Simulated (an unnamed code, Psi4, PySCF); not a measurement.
# The cost of calculations on C2H3O

C2H3O has 6 atoms, and is taken here with a charge of −1 and with spin multiplicity 3, which need not be its ground state. A run at the ωB97X-D3(BJ)/ma-def2-TZVP level (123 basis functions) took 8.7 s in PySCF, on 1 thread of an Intel Xeon Platinum 8559C (Emerald Rapids).

Neighbour distances: C–O 1.23 Å, C–C 1.43 Å, C–H 1.09 to 1.12 Å. Single point, computed with PySCF 2.14.0 (with in-house routines). Settings: ma-def2-TZVP (123 functions); unrestricted; density fitting. ωB97X-D3(BJ) took 8.7 s on 1 thread of an Intel Xeon Platinum 8559C (Emerald Rapids). Result: energy −153.20947 hartree.

The highest filled level lies above zero in at least one run, where the extra charge is then held only by the finite basis.

Another geometry was used too. Neighbour distances: C–O 1.26 Å, C–C 1.35 Å, C–H 1.08 to 1.14 Å. Single point, run with Psi4 1.11. Settings: aug-cc-pVDZ (96 functions); unrestricted; revPBE. Result: energy −153.12907 hartree.

The highest filled level lies above zero in at least one run, where the extra charge is then held only by the finite basis.

Neighbour distances: C–O 1.26 Å, C–C 1.35 Å, C–H 1.08 to 1.14 Å. Single point, run with the unnamed code. Settings: def2-SVPD (87 functions); unrestricted; no search from other starts; r²SCAN-D4. Result: energy −152.90303 hartree.

The r²SCAN-D4/def2-SVPD run was launched with `dft run input.yaml --threads 2 --pin off --max-ram 4350MiB --events-out events.jsonl --progress --plain --runs-dir runs`.

Times are wall-clock times, each measured once on a shared host, where other jobs can slow it. The results hold for the settings shown, and need not be converged.
